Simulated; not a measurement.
# The cost of calculations on CH4BNS3

CH4BNS3 has 10 atoms, and is taken here as neutral and with spin multiplicity 3, which need not be its ground state. A run at the B2PLYP/def2-SVP level (116 basis functions) took 47 s, on 4 threads of an Arm Neoverse V1.

Neighbour distances include: S–S 2.04 to 2.06 Å, C–S 1.89 Å, B–S 1.87 to 2.30 Å, C–N 1.41 Å. Single points, computed with an electronic-structure code. Settings: unrestricted. Hardware for each run: 4 threads of an Arm Neoverse V1.
- B97 (x2c-TZVPPall, 275 functions): 41 s; energy −1317.83961 hartree
- B2PLYP (def2-SVP, 116 functions; 18 frozen orbitals; also forces): 47 s; energy −1313.58664 hartree

No ratio is drawn from the two times, since the runs differ in settings.

The B2PLYP/def2-SVP run was launched with `dft run in.yaml --threads 4 --pin off --events-out ev --progress --plain --max-ram 10444MiB`.

Times are wall-clock times, each measured once on a shared host, where other jobs can slow it. The times of the program are those of a development build of December 2026. Unless noted, its times include a search for a lower state from other starts. The results hold for the settings shown, and need not be converged.
